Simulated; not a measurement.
# The cost of calculations on YCl2F

YCl2F (SMILES [F][Y]([Cl])[Cl]) has 4 atoms, and is taken here as neutral and with spin multiplicity 3, which need not be its ground state. A run at the CCSD(T)/def2-TZVP level (145 basis functions) needed 2.2 min, on 2 threads of an Arm Neoverse V2. Every run below took under five minutes.

Neighbour distances: Y–Cl 2.63 Å, Y–F 1.97 Å. Single point, run with an electronic-structure code. Settings: def2-TZVP (145 functions); unrestricted; core potential. CCSD(T) (11 frozen orbitals) took 2.2 min on 2 threads of an Arm Neoverse V2. Result: energy −1057.43494 hartree, correlation energy −0.90990 hartree.

Another geometry was used too. Neighbour distances: Y–Cl 2.45 Å, Y–F 1.97 Å. Single point, run with an electronic-structure code. Settings: def2-TZVPD (172 functions); unrestricted; core potential. PBE0 took 24 s on 2 threads of an Arm Neoverse V2. Result: energy −1058.31177 hartree.

The CCSD(T)/def2-TZVP run was launched with `dft run input.yaml --threads 2 --pin off --max-ram 5220MiB --events-out events.jsonl --progress --plain --runs-dir runs`.

Each time is the wall time of a single run on a host shared with other jobs, which makes it rough. The program was a development build of December 2026, and later builds may differ in speed. Unless noted, its times include a search for a lower state from other starts. Results belong to these settings; their convergence is not shown here.
